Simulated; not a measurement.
# CH3SSi: results and run times by method

CH3SSi has 6 atoms, and is taken here with a charge of −1 and with spin multiplicity 1. A run at the CCSD(T)/def2-TZVPPD level (187 basis functions) needed 40 s, on 2 threads of an Arm Neoverse V2.

Neighbour distances: Si–S 2.03 Å, C–S 1.73 Å, S–H 1.38 Å, C–H 1.09 to 1.10 Å. Single points, computed with an electronic-structure code. Settings: def2-TZVPPD (187 functions). Each run used 2 threads of an Arm Neoverse V2.
- PBE-D4: 1.9 s; energy −727.16192 hartree
- r²SCAN-D4: 4.3 s; energy −727.44207 hartree
- B3LYP-D4: 3.3 s; energy −727.56772 hartree
- PBE0-D4: 2.8 s; energy −727.21087 hartree, HOMO–LUMO gap 2.56 eV
- ωB97M-V: 10 s; energy −727.44349 hartree
- CCSD(T) (11 frozen orbitals): 40 s; energy −726.50262 hartree, correlation energy −0.55685 hartree

On like hardware and at like settings, r²SCAN-D4 took about 2.2 times as long as PBE-D4, ωB97M-V about 5.3 times and CCSD(T) about 21 times. The highest filled level lies above zero in at least one run, where the extra charge is then held only by the finite basis.

The CCSD(T) run was launched with `dft run in.yaml --threads 2 --pin off --events-out ev --progress --plain --max-ram 4352MiB`.

Times are wall-clock times, each measured once on a host shared with other jobs, which makes it rough. The times of the program are those of a development build of December 2026. Unless noted, its times include a search for a lower state from other starts. The results hold for the settings shown, and need not be converged.
